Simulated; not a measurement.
# How long does HSE06 take for Hf6NbO16?

The system is a supercell of composition Hf6NbO16 with a charge of −1 per cell. A run at the HSE06 level (23 atoms, 1×1×1 shifted k mesh) needed 8.2 s, on one NVIDIA H100 GPU and 2 threads of an AMD EPYC 7R13 (Zen 3), building on an earlier run. Every run below took under ten seconds.

Cell: 23 atoms, edges of 7.471, 6.784 and 7.336 Å, angles of 63.8°, 65.7° and 61.7°, 12.35 Å³ per atom. Single points with forces, run with an electronic-structure code. Settings: a 1×1×1 shifted k mesh; no spin polarisation. Each one ran with one NVIDIA H100 GPU and 2 threads of an AMD EPYC 7R13 (Zen 3).
- PBE (plane waves to 550 eV with PAW (an earlier set)): 4.5 s; gap 0.12 eV, largest force 0.014 eV/Å
- r²SCAN (plane waves to 500 eV with PAW (an earlier set)): 2.3 s; gap 0.14 eV, largest force 0.216 eV/Å
- HSE06 (plane waves to 420 eV with PAW (an earlier set); started from an earlier run; also populations and analysis of states): 8.2 s; gap 0.72 eV, largest force 0.795 eV/Å

No ratio to PBE is drawn for r²SCAN or HSE06, since the runs differ in settings. At one k point in this cell, the results of HSE06 may be off.

Each time is the wall time of a single run on a host shared with other jobs, which makes it rough. Other jobs may have used the GPU too. The times of the program are those of a development build of December 2026. Gaps lie between the cell's highest filled and lowest empty level on the k mesh. The 1×1×1 mesh is coarse, and a denser one would cost more. The results hold for the settings shown, and need not be converged.
